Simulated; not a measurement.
# How long does CCSD(T) take for CH6AlN?

CH6AlN has 9 atoms, and is taken here with a charge of +1 and with spin multiplicity 2. A run at the CCSD(T)/def2-SVPD level (112 basis functions) needed 2.0 min, on 1 thread of an Arm Neoverse V2. Every run below took under five minutes.

Neighbour distances include: Al–N 1.77 Å, C–N 1.45 Å, Al–H 1.58 Å, N–H 1.01 Å. Single points, run with an electronic-structure code. Settings: unrestricted. Each one ran with 1 thread of an Arm Neoverse V2.

| Method | Basis | Energy (hartree) | Correlation energy (hartree) | Wall time | Notes |
| --- | --- | --- | --- | --- | --- |
| PBE | def2-SVPD (112 functions) | −338.16120 | – | 27 s |  |
| SVWN5 | def2-SVPD (112 functions) | −336.51699 | – | 13 s |  |
| r²SCAN | def2-SVPD (112 functions) | −338.34505 | – | 34 s |  |
| HF | def2-SVPD (112 functions) | −337.31397 | – | 9.3 s |  |
| B3LYP | 6-31G* (61 functions) | −338.58287 | – | 9.0 s |  |
| MP2 | def2-SVPD (112 functions) | −337.66680 | −0.35283 | 7.5 s | 7 frozen orbitals |
| CCSD(T) | def2-SVPD (112 functions) | −337.72754 | −0.41357 | 2.0 min | 7 frozen orbitals |

No ratio to PBE/def2-SVPD is drawn for the higher levels, because of different settings or searches for a lower state. MP2/def2-SVPD gives 85 % of the correlation energy of CCSD(T)/def2-SVPD.

The CCSD(T)/def2-SVPD run was launched with `dft run in.yaml --threads 1 --pin off --max-ram 2610MiB --events-out events.jsonl --progress --plain --runs-dir runs`.

Times are wall-clock times, each measured once on a shared host, where other jobs can slow it. The program was a development build of December 2026, and later builds may differ in speed. Unless noted, its times include a search for a lower state from other starts. The results hold for the settings shown, and need not be converged.
